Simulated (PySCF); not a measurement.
# C10H8: results and run times by method

C10H8 (SMILES C#Cc1ccccc1C=C) has 18 atoms, and is taken here as neutral and with spin multiplicity 1. An NMR calculation at the PBE0/pcSseg-1 level (210 basis functions) needed 88 s in PySCF, on 1 thread of an Intel Xeon at 2.5 GHz. Every run below took under five minutes.

Neighbour distances: C–C 1.21 to 1.47 Å, C–H 1.07 to 1.09 Å. TDDFT calculation with polarisability, run with PySCF 2.14.0 (with in-house routines). Settings: def2-SVPD (264 functions); density fitting; continuum solvent, benzene. CAM-B3LYP (6 singlets) took 2.1 min on 1 thread of an Intel Xeon at 2.5 GHz. Result: lowest singlet excitation 4.69 eV, HOMO–LUMO gap 7.35 eV.

The geometry is the same as above. NMR calculation, run with PySCF 2.14.0 (with in-house routines). Settings: pcSseg-1 (210 functions); density fitting; continuum solvent, dichloromethane. PBE0 took 88 s on 1 thread of an Intel Xeon at 2.5 GHz. Result: mean C shielding 59.3 ppm, mean H shielding 24.37 ppm, HOMO–LUMO gap 5.21 eV.

Times are wall-clock times, each measured once on a shared host, where other jobs can slow it. The results hold for the settings shown, and need not be converged.
